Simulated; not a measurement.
# Timings for CH5OSi: PBE, CCSD(T) and more

CH5OSi has 8 atoms, and is taken here with a charge of −1 and with spin multiplicity 1. A run at the CCSD(T)/def2-TZVPPD level (210 basis functions) took 57 s, on 2 threads of an Arm Neoverse V2. Every run below took under a minute.

Neighbour distances: Si–O 1.72 Å, O–H 0.96 Å, C–H 1.09 to 1.10 Å. No bond of normal length joins CH4 and SiHO, which come within 3.61 Å. Single points, run with an electronic-structure code. Settings: def2-TZVPPD (210 functions). Hardware for each run: 2 threads of an Arm Neoverse V2.

| Method | Energy (hartree) | Correlation energy (hartree) | HOMO–LUMO gap (eV) | Wall time | Notes |
| --- | --- | --- | --- | --- | --- |
| PBE-D4 | −405.56948 | – | – | 3.5 s |  |
| r²SCAN-D4 | −405.75368 | – | – | 4.9 s |  |
| B3LYP-D4 | −405.89156 | – | – | 3.8 s |  |
| PBE0-D4 | −405.59619 | – | 1.49 | 2.9 s |  |
| ωB97M-V | −405.77704 | – | – | 20 s |  |
| CCSD(T) | −405.19011 | −0.61813 | – | 57 s | 7 frozen orbitals |

With matching settings and hardware, r²SCAN-D4 took about 1.4 times as long as PBE-D4, ωB97M-V about 5.6 times and CCSD(T) about 16 times. The highest filled level lies above zero in at least one run, where the extra charge is then held only by the finite basis.

The CCSD(T) run was launched with `dft run in.yaml --threads 2 --pin off --events-out ev --progress --plain --max-ram 4352MiB`.

Times are wall-clock times, each measured once on a shared host, where other jobs can slow it. The times of the program are those of a development build of December 2026. Unless noted, its times include a search for a lower state from other starts. The results hold for the settings shown, and need not be converged.
